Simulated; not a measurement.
CH2Hf at 11 levels of theory: results, times and hardware

CH2Hf has 4 atoms, and is taken here as neutral and with spin multiplicity 5, which need not be its ground state. A run at the CCSDT(Q)/def2-TZVPP level (115 basis functions) finished in 1.7 min, on one NVIDIA H100 GPU and 2 threads of an AMD EPYC 7R13 (Zen 3). Every run below took under five minutes.

Neighbour distances: Hf–C 2.19 Å, C–H 1.10 Å. Single points, run with an electronic-structure code. Settings: unrestricted; core potential.

Method     Basis                       Energy (hartree)  Correlation energy (hartree)  Dipole (D)  Wall time  Hardware                                            Notes
PBE        def2-TZVPP (115 functions)  −87.08648         –                             –           16 s       1 × NVIDIA H100 + 2 threads, AMD EPYC 7R13 (Zen 3)
r²SCAN     def2-TZVPP (115 functions)  −87.12822         –                             1.17        25 s       1 × NVIDIA H100 + 2 threads, AMD EPYC 7R13 (Zen 3)  also forces
HF         def2-TZVPP (115 functions)  −86.37678         –                             –           19 s       1 thread, AMD EPYC 7R13 (Zen 3)
B3LYP      def2-TZVPP (115 functions)  −87.14323         –                             –           12 s       1 × NVIDIA H100 + 2 threads, AMD EPYC 7R13 (Zen 3)
CAM-B3LYP  def2-TZVPP (115 functions)  −87.04743         –                             –           17 s       1 × NVIDIA H100 + 2 threads, AMD EPYC 7R13 (Zen 3)
PBE0       def2-SVP (56 functions)     −87.00799         –                             1.30        14 s       1 thread, Arm Neoverse V1                           also forces
B2PLYP     def2-TZVPP (115 functions)  −86.90890         –                             –           12 s       1 × NVIDIA H100 + 2 threads, AMD EPYC 7R13 (Zen 3)  5 frozen orbitals
MP2        def2-SVP (56 functions)     −86.46691         −0.15304                      –           6.0 s      1 thread, Arm Neoverse V1                           5 frozen orbitals; also forces
RPA@PBE    def2-TZVPP (115 functions)  −86.75177         −0.40484                      –           39 s       1 × NVIDIA H100 + 2 threads, AMD EPYC 7R13 (Zen 3)  5 frozen orbitals
CCSDT(Q)   def2-TZVPP (115 functions)  −86.60015         −0.22336                      –           1.7 min    1 × NVIDIA H100 + 2 threads, AMD EPYC 7R13 (Zen 3)  5 frozen orbitals

No ratio to PBE/def2-TZVPP is drawn for the higher levels, because of different hardware or settings or searches for a lower state. A busy host probably lengthened the runs of B3LYP/def2-TZVPP and CAM-B3LYP/def2-TZVPP.

Another geometry was used too. Neighbour distances: Hf–C 2.18 Å, C–H 1.03 to 1.13 Å. The geometry need not be a minimum. Single points, run with an electronic-structure code. Settings: def2-SVP (56 functions); unrestricted; core potential. Hardware for each run: 1 thread of an Arm Neoverse V1.

Method   Energy (hartree)  Correlation energy (hartree)  Wall time  Notes
PBE      −87.02680         –                             41 s
BCCD(T)  −86.49093         −0.18205                      60 s       5 frozen orbitals

No cost ratio is given, because of searches for a lower state.

The CCSDT(Q)/def2-TZVPP run was launched with:
    dft run in.yaml --threads 2 --pin off --events-out ev --progress --plain --max-ram 24576MiB --backend cuda --devices 0, --max-vram 18GiB

Each time is the wall time of a single run on a shared host, where other jobs can slow it. Other jobs may have used the GPU too. The program was a development build of December 2026, and later builds may differ in speed. Unless noted, its times include a search for a lower state from other starts. Results belong to these settings; their convergence is not shown here.
